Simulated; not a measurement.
# How long does HSE06 take for Sr3Se2O6Cl2?

The system is a crystal of composition Sr3Se2O6Cl2. A run at the HSE06 level (13 atoms, 4×4×2 k mesh) took 2.6 min, on one NVIDIA H100 GPU and 2 threads of an AMD EPYC 7R13 (Zen 3). Every run below took under five minutes.

Cell: 13 atoms, space group C2, edges of 7.172, 7.172 and 6.668 Å, angles of 95.8°, 95.8° and 45.7°, 18.77 Å³ per atom. Single points with forces, stress and bands on a path, computed with an electronic-structure code. Settings: no spin polarisation. Each run used one NVIDIA H100 GPU and 2 threads of an AMD EPYC 7R13 (Zen 3).

| Method | Basis | k mesh | Gap (eV) | Pressure (GPa) | Largest force (eV/Å) | Wall time | Notes |
| --- | --- | --- | --- | --- | --- | --- | --- |
| PBE | PAW, 420 eV | 6×6×4 | 4.29 | 2.8 | 0.808 | 26 s |  |
| r²SCAN | PAW, 500 eV | 6×6×4 | 4.70 | 0.0 | 0.005 | 42 s | also fields on a grid |
| HSE06 | PAW, 420 eV | 4×4×2 | 5.75 | −0.4 | 0.563 | 2.6 min |  |
| PBE0 | PAW, 420 eV | 4×4×2 | 6.51 | −0.5 | 0.558 | 4.0 min |  |

No ratio to PBE is drawn for r²SCAN, HSE06 or PBE0, since the runs differ in settings.

Starting cell: 13 atoms, space group C2, edges of 7.236, 7.236 and 6.921 Å, angles of 98.4°, 98.4° and 46°, 19.79 Å³ per atom. Relaxation of cell and atoms, run with an electronic-structure code. Settings: plane waves to 500 eV with PAW; a 4×4×4 k mesh; no spin polarisation. r²SCAN took 61 s on one NVIDIA H100 GPU and 2 threads of an AMD EPYC 7R13 (Zen 3). Result: relaxed volume 18.77 Å³/atom, gap 4.75 eV.

Times are wall-clock times, each measured once on a shared host, where other jobs can slow it. Other jobs may have used the GPU too. The program was a development build of December 2026, and later builds may differ in speed. Gaps are read on the k mesh, which can miss the band edges. The results hold for the settings shown, and need not be converged.
